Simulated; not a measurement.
# What PBE and PBE0 cost for ZrBrCl3

ZrBrCl3 has 5 atoms, and is taken here as neutral and with spin multiplicity 3, which need not be its ground state. A run at the PBE0-D4/def2-TZVP level (199 basis functions) needed 31 s, on 4 threads of an Arm Neoverse V1. Every run below took under a minute.

Neighbour distances: Zr–Br 2.47 Å, Zr–Cl 2.32 Å. Single points, run with an electronic-structure code. Settings: def2-TZVP (199 functions); unrestricted; no search from other starts; core potential. Each run used 4 threads of an Arm Neoverse V1.
- PBE-D4 (started from an earlier run): 15 s; energy −4001.08167 hartree
- r²SCAN-D4 (started from an earlier run): 40 s; energy −4001.92909 hartree
- PBE0-D4: 31 s; energy −4001.24184 hartree

No ratio to PBE-D4 is drawn for r²SCAN-D4 or PBE0-D4, because of different settings or a start from an earlier run.

The PBE0-D4 run was launched with `dft run in.yaml --threads 4 --pin off --events-out ev --progress --plain --max-ram 3916MiB`.

Each time is the wall time of a single run on a shared host, where other jobs can slow it. The program was a development build of December 2026, and later builds may differ in speed. The results hold for the settings shown, and need not be converged.
